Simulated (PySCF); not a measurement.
# How long does ωB97X take for SmNH3?

SmNH3 has 5 atoms, and is taken here with a charge of +3 and with spin multiplicity 1. A run at the ωB97X level (62 basis functions) took 2.0 s in PySCF, on 2 threads of an Arm Neoverse V2, building on an earlier run. Every run below took under ten seconds.

Neighbour distances: Sm–N 2.40 Å, N–H 1.05 Å. Single points with forces, run with PySCF 2.14.0. Settings: Sm lcecp-1-SVP with ECP51, N def2-SVP, H def2-SVP (62 functions); density fitting; 5 f electrons in the core, outside the multiplicity; started from an earlier run. Each one ran with 2 threads of an Arm Neoverse V2.
- BP86: 1.8 s; energy −89.98280 hartree, HOMO–LUMO gap 4.90 eV
- r²SCAN: 2.3 s; energy −89.91582 hartree, HOMO–LUMO gap 5.65 eV
- HF: 0.70 s; energy −89.24633 hartree, HOMO–LUMO gap 14.36 eV
- ωB97X: 2.0 s; energy −89.92900 hartree, HOMO–LUMO gap 12.02 eV

No ratio to BP86 is drawn for r²SCAN or ωB97X, because of a start from an earlier run.

The ωB97X run was launched with `OMP_NUM_THREADS=2 python run.py`.

Times are wall-clock times, each measured once on a host shared with other jobs, which makes it rough. The results hold for the settings shown, and need not be converged.
